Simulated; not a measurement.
How long does PBE0 take for Sn3H2O7?

Sn3H2O7 has 12 atoms, and is taken here as neutral and with spin multiplicity 3, which need not be its ground state. A run at the PBE0-D4/def2-TZVP level (379 basis functions) needed 45 s, on 4 threads of an AMD EPYC 7B13 (Zen 3). Every run below took under a minute.

Neighbour distances: Sn–Sn 3.37 Å, Sn–O 1.97 to 2.49 Å, O–O 1.42 to 1.47 Å, O–H 0.97 Å. Single points, computed with an electronic-structure code. Settings: def2-TZVP (379 functions); unrestricted; no search from other starts; core potential. Each run used 4 threads of an AMD EPYC 7B13 (Zen 3).

Method     Energy (hartree)  Wall time  Notes
PBE-D4     −1170.29457       15 s       started from an earlier run
r²SCAN-D4  −1170.78306       31 s       started from an earlier run
PBE0-D4    −1170.22748       45 s

No ratio to PBE-D4 is drawn for r²SCAN-D4 or PBE0-D4, because of different settings or a start from an earlier run.

The PBE0-D4 run was launched with:
    dft run in.yaml --threads 4 --pin off --events-out ev --progress --plain --max-ram 6963MiB

Times are wall-clock times, each measured once on a host shared with other jobs, which makes it rough. The program was a development build of December 2026, and later builds may differ in speed. The results hold for the settings shown, and need not be converged.
